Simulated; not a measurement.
# How long does CCSD(T) take for C2H3OSi?

C2H3OSi has 7 atoms, and is taken here with a charge of −1 and with spin multiplicity 1. A run at the CCSD(T)/def2-TZVPPD level (213 basis functions) took 83 s, on 2 threads of an Arm Neoverse V1. Every run below took under five minutes.

Neighbour distances include: Si–C 1.87 Å, C–O 1.31 to 1.66 Å, C–C 1.39 Å, Si–H 1.52 Å. Single points, run with an electronic-structure code. Settings: def2-TZVPPD (213 functions). Hardware for each run: 2 threads of an Arm Neoverse V1.
- PBE-D4: 2.7 s; energy −442.37082 hartree
- r²SCAN-D4: 4.8 s; energy −442.57610 hartree
- B3LYP-D4: 3.9 s; energy −442.71817 hartree
- PBE0-D4: 3.4 s; energy −442.38726 hartree, HOMO–LUMO gap 4.45 eV
- ωB97M-V: 11 s; energy −442.60627 hartree
- CCSD(T) (8 frozen orbitals): 83 s; energy −441.93265 hartree, correlation energy −0.74594 hartree

At the same numerical settings on the same kind of machine, r²SCAN-D4 took about 1.8 times as long as PBE-D4, ωB97M-V about 4.1 times and CCSD(T) about 31 times.

The CCSD(T) run was launched with `dft run in.yaml --threads 2 --pin off --events-out ev --progress --plain --max-ram 4352MiB`.

Times are wall-clock times, each measured once on a shared host, where other jobs can slow it. The program was a development build of December 2026, and later builds may differ in speed. Unless noted, its times include a search for a lower state from other starts. The results hold for the settings shown, and need not be converged.
